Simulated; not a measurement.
# Timings for C3H12BNO: CAM-B3LYP and B2GP-PLYP

C3H12BNO has 18 atoms, and is taken here with a charge of −1 and with spin multiplicity 2. A run at the B2GP-PLYP/aug-pcseg-2 level (552 basis functions) took 79 s, on 4 threads of an AMD EPYC 9R45 (Zen 5).

Neighbour distances include: C–O 1.39 Å, B–O 1.44 Å, B–N 1.72 Å, B–C 1.61 Å. Single point with forces, computed with an electronic-structure code. Settings: def2-TZVPD (333 functions); unrestricted. CAM-B3LYP took 27 s on 4 threads of an AMD EPYC 9R45 (Zen 5). Result: energy −276.38260 hartree.

Another geometry was used too. Neighbour distances include: C–O 1.25 Å, B–O 1.51 Å, B–N 1.70 Å, B–C 1.54 to 1.70 Å. No bond of normal length joins C3H10BNO, H and H, which come within 1.29 Å. The geometry need not be a minimum. Single point, computed with an electronic-structure code. Settings: aug-pcseg-2 (552 functions); unrestricted. B2GP-PLYP (6 frozen orbitals) took 79 s on 4 threads of an AMD EPYC 9R45 (Zen 5). Result: energy −275.88270 hartree.

The B2GP-PLYP/aug-pcseg-2 run was launched with `dft run in.yaml --threads 4 --pin off --events-out ev --progress --plain --max-ram 11315MiB`.

Each time is the wall time of a single run on a host shared with other jobs, which makes it rough. The times of the program are those of a development build of December 2026. Unless noted, its times include a search for a lower state from other starts. Results belong to these settings; their convergence is not shown here.
